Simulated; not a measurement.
# The cost of calculations on In5AlSb6

The system is a crystal of composition In5AlSb6. A run at the r²SCAN level (12 atoms, 8×8×2 k mesh) finished in 2.9 min, on 4 threads of an Intel Xeon Platinum 8488C (Sapphire Rapids). Every run below took under five minutes.

Cell: 12 atoms, space group P-4m2, edges of 4.640, 4.640 and 19.709 Å, angles of 90°, 35.36 Å³ per atom. Single points with forces and stress, computed with an electronic-structure code. Settings: no spin polarisation. Hardware for each run: 4 threads of an Intel Xeon Platinum 8488C (Sapphire Rapids).

| Method | Basis | k mesh | Gap (eV) | Pressure (GPa) | Largest force (eV/Å) | Wall time | Notes |
| --- | --- | --- | --- | --- | --- | --- | --- |
| PBE | PAW, 420 eV | 6×6×1 | none | 0.1 | 0.002 | 6.1 s |  |
| PBEsol | PAW, 420 eV | 8×8×2 | none | −2.0 | 0.074 | 1.9 min | also bands on a path, DOS, populations and fields on a grid |
| r²SCAN | PAW, 500 eV | 8×8×2 | 0.09 | −1.4 | 0.055 | 2.9 min | also bands on a path, DOS, populations and fields on a grid |

No ratio to PBE is drawn for r²SCAN, since the runs differ in settings.

The r²SCAN run was launched with `dft run input.yaml --threads 4 --pin off --max-ram 8192MiB --backend cpu --events-out ev --progress --plain --runs-dir out`.

Each time is the wall time of a single run on a host shared with other jobs, which makes it rough. The program was a development build of December 2026, and later builds may differ in speed. Gaps are read on the k mesh, which can miss the band edges. The results hold for the settings shown, and need not be converged.
